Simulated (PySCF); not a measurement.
# What BHandHLYP and PBE0 cost for C7H12O

C7H12O (SMILES C=CC1CCOC1C) has 20 atoms, and is taken here as neutral and with spin multiplicity 1. An NMR calculation at the PBE0/6-31++G** level (216 basis functions) finished in 64 s in PySCF, on 1 thread of an Arm Neoverse N1. Every run below took under five minutes.

Neighbour distances: C–O 1.42 Å, C–C 1.32 to 1.54 Å, C–H 1.08 to 1.11 Å. NMR calculations, computed with PySCF 2.14.0 (with in-house routines). Settings: density fitting. Hardware for each run: 1 thread of an Arm Neoverse N1.
- BHandHLYP (pcSseg-0, 96 functions; continuum solvent, benzene): 20 s; mean C shielding 117.5 ppm, mean H shielding 30.23 ppm, HOMO–LUMO gap 10.08 eV
- PBE0 (6-31++G**, 216 functions; also field gradients): 64 s; mean C shielding 126.9 ppm, mean H shielding 28.52 ppm, HOMO–LUMO gap 6.99 eV

No cost ratio is given, since the runs differ in settings.

Each time is the wall time of a single run on a shared host, where other jobs can slow it. The results hold for the settings shown, and need not be converged.
